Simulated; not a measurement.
# What PBE and CCSD(T) cost for Y3

Y3 has 3 atoms, and is taken here as neutral and with spin multiplicity 4, which need not be its ground state. A run at the CCSD(T)/def2-TZVP level (120 basis functions) took 30 s, on 4 threads of an Arm Neoverse V2, building on an earlier run. Every run below took under five minutes.

Neighbour distances: Y–Y 3.05 to 3.13 Å. Single points, computed with an electronic-structure code. Settings: def2-TZVP (120 functions); unrestricted; no search from other starts; core potential; started from an earlier run. Hardware for each run: 4 threads of an Arm Neoverse V2.

| Method | Energy (hartree) | Correlation energy (hartree) | Wall time | Notes |
| --- | --- | --- | --- | --- |
| PBE-D4 | −114.80850 | – | 18 s |  |
| B97M-V | −114.80857 | – | 78 s |  |
| r²SCAN-D4 | −114.81592 | – | 23 s |  |
| HF | −113.51394 | – | 1.9 s |  |
| HSE06-D4 | −114.74354 | – | 9.5 s |  |
| LC-ωPBE | −114.77009 | – | 10 s |  |
| ωB97X-V | −114.65026 | – | 43 s |  |
| RPA@PBE | −114.51326 | −1.11966 | 25 s | no frozen orbitals |
| CCSD(T) | −114.21713 | −0.70319 | 30 s | no frozen orbitals |

No ratio to PBE-D4 is drawn for the higher levels, because of different settings or a start from an earlier run. ⟨S²⟩ of the unrestricted determinant reaches 5.70, against 3.75 for a pure spin state. The T1 diagnostic reaches 0.072, so coupled cluster is less dependable here than usual.

The CCSD(T) run was launched with `dft run in.yaml --threads 4 --pin off --events-out ev --progress --plain --max-ram 3916MiB`.

Each time is the wall time of a single run on a host shared with other jobs, which makes it rough. The program was a development build of December 2026, and later builds may differ in speed. The results hold for the settings shown, and need not be converged.
